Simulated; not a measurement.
# AlSi3H2 at 2 levels of theory: results, times and hardware

AlSi3H2 (SMILES [H].[Si][Al]1[Si][SiH]1) has 6 atoms, and is taken here as neutral and with spin multiplicity 2. A run at the r²SCAN-D4/def2-SVP level (82 basis functions) took 3.9 s, on 1 thread of an Intel Xeon 6975P-C (Granite Rapids).

Neighbour distances: Si–Si 2.21 Å, Al–Si 2.35 to 2.58 Å, Si–H 1.49 Å. No bond of normal length joins AlSi3H and H, which come within 2.03 Å. Single points, run with an electronic-structure code. Settings: unrestricted. Each run used 1 thread of an Intel Xeon 6975P-C (Granite Rapids).

| Method | Basis | Energy (hartree) | Wall time | Notes |
| --- | --- | --- | --- | --- |
| r²SCAN-D4 | def2-SVP (82 functions) | −1111.48785 | 3.9 s | no search from other starts |
| HF | STO-3G (38 functions) | −1096.64248 | 1.3 s |  |

No cost ratio is given, since the runs differ in settings. ⟨S²⟩ of the unrestricted determinant reaches 1.68, against 0.75 for a pure spin state.

The r²SCAN-D4/def2-SVP run was launched with `dft run input.yaml --threads 1 --pin off --max-ram 2610MiB --events-out events.jsonl --progress --plain --runs-dir runs`.

Times are wall-clock times, each measured once on a host shared with other jobs, which makes it rough. The program was a development build of December 2026, and later builds may differ in speed. Unless noted, its times include a search for a lower state from other starts. The results hold for the settings shown, and need not be converged.
